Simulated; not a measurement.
# C3H5InO at 11 levels of theory: results, times and hardware

C3H5InO (SMILES OC=C=[CH][InH2]) has 10 atoms, and is taken here as neutral and with spin multiplicity 1. A run at the CCSD(T)/def2-TZVPP level (244 basis functions) took 3.8 min, on 4 threads of an Arm Neoverse V2.

Neighbour distances include: In–C 2.15 Å, C–O 1.37 Å, C–C 1.30 to 1.31 Å, In–H 1.72 to 1.73 Å. Single points, run with an electronic-structure code. Settings: core potential. Each one ran with 4 threads of an Arm Neoverse V2.

| Method | Basis | Energy (hartree) | Correlation energy (hartree) | HOMO–LUMO gap (eV) | Dipole (D) | Wall time | Notes |
| --- | --- | --- | --- | --- | --- | --- | --- |
| BLYP-D4 | def2-TZVPP (244 functions) | −382.57344 | – | 2.23 | – | 2.4 s |  |
| revPBE-D4 | def2-TZVPP (244 functions) | −382.67963 | – | 2.34 | – | 2.2 s |  |
| B97M-V | def2-TZVPP (244 functions) | −382.64709 | – | 2.56 | – | 10 s |  |
| r²SCAN-D4 | def2-TZVPP (244 functions) | −382.62436 | – | 2.70 | 1.12 | 5.5 s | also forces |
| HSE06-D4 | def2-TZVPP (244 functions) | −382.42845 | – | 3.40 | – | 3.6 s |  |
| PBE0-D4 | def2-TZVPP (244 functions) | −382.44023 | – | 4.15 | – | 3.2 s |  |
| ωB97X-V | def2-TZVPP (244 functions) | −382.57521 | – | 8.14 | – | 8.5 s |  |
| B2PLYP | def2-TZVPP (244 functions) | −382.28929 | – | – | – | 6.5 s | 8 frozen orbitals |
| MP2 | def2-QZVPP (460 functions) | −381.80407 | −1.23469 | – | – | 19 s | 8 frozen orbitals |
| RPA@PBE | def2-TZVPP (244 functions) | −382.04430 | −1.55060 | – | – | 7.5 s | 8 frozen orbitals |
| CCSD(T) | def2-TZVPP (244 functions) | −381.62240 | −1.06280 | – | – | 3.8 min | 8 frozen orbitals |

On like hardware and at like settings, B2PLYP/def2-TZVPP took about 2.7 times as long as BLYP-D4/def2-TZVPP, RPA@PBE/def2-TZVPP about 3.1 times and CCSD(T)/def2-TZVPP about 94 times. No ratio to BLYP-D4/def2-TZVPP is drawn for r²SCAN-D4/def2-TZVPP or MP2/def2-QZVPP, since the runs differ in settings.

The CCSD(T)/def2-TZVPP run was launched with `dft run in.yaml --threads 4 --pin off --events-out ev --progress --plain --max-ram 10444MiB`.

Each time is the wall time of a single run on a host shared with other jobs, which makes it rough. The times of the program are those of a development build of December 2026. Unless noted, its times include a search for a lower state from other starts. The results hold for the settings shown, and need not be converged.
